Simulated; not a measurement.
# Timings for C30O: PBE, HSE06 and more

The system is a supercell of composition C30O. A run at the HSE06 level (31 atoms, 1×1×1 shifted k mesh) took 20 s, on 8 threads of an Arm Neoverse V1, building on an earlier run. Every run below took under a minute.

Cell: 31 atoms, edges of 6.186 Å, angles of 109.5°, 5.88 Å³ per atom. Single points with forces, run with an electronic-structure code. Settings: a 1×1×1 shifted k mesh; spin-polarised; total moment held. Each run used 8 threads of an Arm Neoverse V1.

| Method | Basis | Gap (eV) | Largest force (eV/Å) | Net moment (μB) | Wall time | Notes |
| --- | --- | --- | --- | --- | --- | --- |
| LDA | PAW (an earlier set), 420 eV | 0.93 | 0.353 | 2.00 | 2.0 s |  |
| PBE | PAW (an earlier set), 550 eV | 1.13 | 0.006 | 2.00 | 2.6 s |  |
| r²SCAN | PAW (an earlier set), 500 eV | 1.69 | 0.236 | 2.00 | 4.8 s |  |
| HSE06 | PAW (an earlier set), 420 eV | 2.73 | 0.674 | 2.00 | 20 s | started from an earlier run; also populations, field gradients and analysis of states |

No ratio to PBE is drawn for r²SCAN or HSE06, since the runs differ in settings. From LDA to HSE06 the gap goes from 0.93 to 2.73 eV. At one k point in this cell, the results of HSE06 may be off.

The HSE06 run was launched with `dft run input.yaml --threads 8 --pin off --max-ram 18841MiB --backend cpu --events-out ev --progress --plain --runs-dir out`.

Times are wall-clock times, each measured once on a host shared with other jobs, which makes it rough. The times of the program are those of a development build of December 2026. With spin, its times can include a search for a lower state. Gaps lie between the cell's highest filled and lowest empty level on the k mesh. The 1×1×1 mesh is coarse, and a denser one would cost more. Results belong to these settings; their convergence is not shown here.
